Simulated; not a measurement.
NaSr7Ti8O24: results and run times by method

The system is a supercell of composition NaSr7Ti8O24 with a charge of −1 per cell. A run at the HSE06 level (40 atoms, 1×1×1 shifted k mesh) finished in 12 s, on one NVIDIA GB300 GPU and 8 threads of an Arm Neoverse V2.

Cell: 40 atoms, edges of 7.783 Å, angles of 90°, 11.79 Å³ per atom. Single points with forces, populations and analysis of states, run with an electronic-structure code. Settings: a 1×1×1 shifted k mesh; no spin polarisation; symmetry off.

Method  Basis        Gap (eV)  Largest force (eV/Å)  Wall time  Hardware
PBE     PAW, 420 eV  2.97      0.092                 19 s       2 threads, AMD EPYC 7R13 (Zen 3)
r²SCAN  PAW, 500 eV  3.34      0.072                 36 s       2 threads, AMD EPYC 7R13 (Zen 3)
HSE06   PAW, 420 eV  4.53      0.134                 12 s       1 × NVIDIA GB300 + 8 threads, Arm Neoverse V2
PBE0    PAW, 420 eV  5.31      0.135                 16 s       1 × NVIDIA H100 + 2 threads, AMD EPYC 7R13 (Zen 3)

No ratio to PBE is drawn for r²SCAN, HSE06 or PBE0, since the runs differ in hardware or settings. From PBE to HSE06 the gap goes from 2.97 to 4.53 eV.

The PBE0 run was launched with:
    dft run in.yaml --threads 2 --pin off --max-ram 20900MiB --runs-dir r --events-out ev --progress --plain --backend cuda --devices 0, --max-vram 18GiB

Times are wall-clock times, each measured once on a shared host, where other jobs can slow it. Other jobs may have used the GPU too. The program was a development build of December 2026, and later builds may differ in speed. Gaps lie between the cell's highest filled and lowest empty level on the k mesh. The 1×1×1 mesh is coarse, and a denser one would cost more. The results hold for the settings shown, and need not be converged.
